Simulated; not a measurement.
# C4H7FOSe: results and run times by method

C4H7FOSe (SMILES COC1CC(F)[Se]1) has 14 atoms, and is taken here as neutral and with spin multiplicity 1. A run at the r²SCAN-D4/def2-SVP level (151 basis functions) finished in 1.8 s, on 4 threads of an Arm Neoverse V2. Every run below took under ten seconds.

Neighbour distances include: C–Se 1.99 to 2.06 Å, C–F 1.35 Å, C–O 1.36 to 1.41 Å, C–C 1.52 Å. Single points, computed with an electronic-structure code. Hardware for each run: 4 threads of an Arm Neoverse V2.

| Method | Basis | Energy (hartree) | Wall time | Notes |
| --- | --- | --- | --- | --- |
| r²SCAN-D4 | def2-SVP (151 functions) | −2732.49694 | 1.8 s | no search from other starts |
| HF | STO-3G (55 functions) | −2699.12546 | 0.22 s |  |

No cost ratio is given, since the runs differ in settings.

The r²SCAN-D4/def2-SVP run was launched with `dft run input.yaml --threads 4 --pin off --max-ram 7830MiB --events-out events.jsonl --progress --plain --runs-dir runs`.

Each time is the wall time of a single run on a shared host, where other jobs can slow it. The times of the program are those of a development build of December 2026. Unless noted, its times include a search for a lower state from other starts. The results hold for the settings shown, and need not be converged.
